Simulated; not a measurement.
# How long does HSE06 take for Mg33O32?

The system is a supercell of composition Mg33O32 with a charge of −1 per cell. A run at the HSE06 level (65 atoms, 1×1×1 shifted k mesh) finished in 32 s, on one NVIDIA GB300 GPU and 8 threads of an Arm Neoverse V2. Every run below took under a minute.

Cell: 65 atoms, edges of 8.429 Å, angles of 90°, 9.21 Å³ per atom. Single point with forces, populations and analysis of states, run with an electronic-structure code. Settings: plane waves to 420 eV with PAW; a 1×1×1 shifted k mesh; spin-polarised; symmetry off. HSE06 took 32 s on one NVIDIA GB300 GPU and 8 threads of an Arm Neoverse V2. Result: gap 0.45 eV, largest force 0.338 eV/Å, net moment 1.00 μB.

At one k point in this cell, the results of HSE06 may be off.

Starting cell: 65 atoms, edges of 8.429 Å, angles of 90°, 9.21 Å³ per atom. Its atoms' positions may differ from those above. Relaxation of the atoms, computed with an electronic-structure code. Further output: populations. Settings: plane waves to 420 eV with PAW; a 1×1×1 shifted k mesh; spin-polarised; symmetry off. PBEsol took 20 s on one NVIDIA GB300 GPU and 8 threads of an Arm Neoverse V2. Result: gap 0.11 eV, net moment 0.99 μB.

The HSE06 run was launched with `dft run in.yaml --threads 8 --pin off --max-ram 118750MiB --runs-dir r --events-out ev --progress --plain --backend cuda --devices 0,`.

Each time is the wall time of a single run on a host shared with other jobs, which makes it rough. Other jobs may have used the GPU too. The times of the program are those of a development build of December 2026. With spin, its times can include a search for a lower state. Gaps lie between the cell's highest filled and lowest empty level on the k mesh. The 1×1×1 mesh is coarse, and a denser one would cost more. The results hold for the settings shown, and need not be converged.
